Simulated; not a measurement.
# CHClSiZn at 2 levels of theory: results, times and hardware

CHClSiZn has 5 atoms, and is taken here as neutral and with spin multiplicity 3, which need not be its ground state. A run at the r²SCAN-D4/def2-SVP level (86 basis functions) finished in 6.0 s, on 2 threads of an AMD EPYC 7R43 (Zen 3). Every run below took under a minute.

Neighbour distances: Zn–Si 2.37 Å, C–Cl 1.78 Å, Si–C 1.86 Å, C–H 1.09 Å. Single points, computed with an electronic-structure code. Settings: unrestricted. Hardware for each run: 2 threads of an AMD EPYC 7R43 (Zen 3).

| Method | Basis | Energy (hartree) | Wall time | Notes |
| --- | --- | --- | --- | --- |
| r²SCAN-D4 | def2-SVP (86 functions) | −2567.05526 | 6.0 s | no search from other starts |
| HF | STO-3G (42 functions) | −2535.53660 | 18 s |  |

No cost ratio is given, since the runs differ in settings. ⟨S²⟩ of the unrestricted determinant reaches 3.13, against 2.00 for a pure spin state.

The r²SCAN-D4/def2-SVP run was launched with `dft run input.yaml --threads 2 --pin off --max-ram 4350MiB --events-out events.jsonl --progress --plain --runs-dir runs`.

Each time is the wall time of a single run on a host shared with other jobs, which makes it rough. The times of the program are those of a development build of December 2026. Unless noted, its times include a search for a lower state from other starts. Results belong to these settings; their convergence is not shown here.
